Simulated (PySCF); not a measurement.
# The cost of calculations on C5H14Si3

C5H14Si3 (SMILES C=CC1[SiH2]C[SiH2]C[SiH2]1) has 22 atoms, and is taken here as neutral and with spin multiplicity 1. An NMR calculation at the B3LYP/pcSseg-1 level (227 basis functions) took 83 s in PySCF, on 1 thread of an Arm Neoverse N1. Every run below took under five minutes.

Neighbour distances: Si–C 1.88 to 1.90 Å, C–C 1.34 to 1.49 Å, Si–H 1.50 Å, C–H 1.09 to 1.11 Å. NMR calculations, computed with PySCF 2.14.0 (with in-house routines). Settings: pcSseg-1 (227 functions); density fitting. Each one ran with 1 thread of an Arm Neoverse N1.
- B3LYP: 83 s; mean C shielding 126.5 ppm, mean H shielding 28.30 ppm, HOMO–LUMO gap 6.48 eV
- PBE0 (continuum solvent, tetrahydrofuran): 90 s; mean C shielding 132.4 ppm, mean H shielding 28.06 ppm, HOMO–LUMO gap 6.90 eV

No cost ratio is given, since the runs differ in settings.

Times are wall-clock times, each measured once on a host shared with other jobs, which makes it rough. The results hold for the settings shown, and need not be converged.
